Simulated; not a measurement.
# Mg3Cd5In16S32: results and run times by method

The system is a periodic cell of composition Mg3Cd5In16S32. A run at the HSE06 level (56 atoms, 1×1×1 k mesh) needed 23 s, on one NVIDIA GB300 GPU and 8 threads of an Arm Neoverse V2. Every run below took under a minute.

Cell: 56 atoms, edges of 10.815 Å, angles of 90°, 22.59 Å³ per atom. Single point with forces, populations and analysis of states, computed with an electronic-structure code. Settings: plane waves to 420 eV with PAW; a 1×1×1 k mesh; no spin polarisation. HSE06 took 23 s on one NVIDIA GB300 GPU and 8 threads of an Arm Neoverse V2. Result: gap 2.67 eV, largest force 0.189 eV/Å.

Starting cell: 56 atoms, space group P1, edges of 10.815 Å, angles of 90°, 22.59 Å³ per atom. Relaxation of the atoms and part of the cell, run with an electronic-structure code. Further output: populations. Settings: plane waves to 420 eV with PAW; a 1×1×1 shifted k mesh; no spin polarisation; symmetry off. PBEsol took 8.8 s on one NVIDIA GB300 GPU and 8 threads of an Arm Neoverse V2. Result: relaxed volume 22.59 Å³/atom, gap 2.29 eV.

The HSE06 run was launched with `dft run in.yaml --threads 8 --pin off --max-ram 118750MiB --runs-dir r --events-out ev --progress --plain --backend cuda --devices 0,`.

Each time is the wall time of a single run on a host shared with other jobs, which makes it rough. Other jobs may have used the GPU too. The times of the program are those of a development build of December 2026. Gaps are read on the k mesh, which can miss the band edges. The results hold for the settings shown, and need not be converged.
